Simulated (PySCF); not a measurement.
# C9H13F2N at 2 levels of theory: results, times and hardware

C9H13F2N (SMILES CC(C)c1ccn(C)c1C(F)F) has 25 atoms, and is taken here as neutral and with spin multiplicity 1. An NMR calculation at the PBE0/6-31G* level (194 basis functions) needed 51 s in PySCF, on 1 thread of an Intel Xeon Platinum 8488C (Sapphire Rapids).

Neighbour distances: C–F 1.37 Å, C–N 1.35 to 1.44 Å, C–C 1.37 to 1.53 Å, C–H 1.07 to 1.10 Å. NMR calculations, run with PySCF 2.14.0 (with in-house routines). Settings: 6-31G* (194 functions); density fitting. Hardware for each run: 1 thread of an Intel Xeon Platinum 8488C (Sapphire Rapids).

| Method | Mean C shielding (ppm) | Mean H shielding (ppm) | HOMO–LUMO gap (eV) | Wall time | Notes |
| --- | --- | --- | --- | --- | --- |
| KT2 | 122.4 | 29.19 | 4.86 | 69 s |  |
| PBE0 | 120.4 | 29.23 | 6.87 | 51 s | also field gradients |

No cost ratio is given, since the runs differ in settings.

Each time is the wall time of a single run on a host shared with other jobs, which makes it rough. Results belong to these settings; their convergence is not shown here.
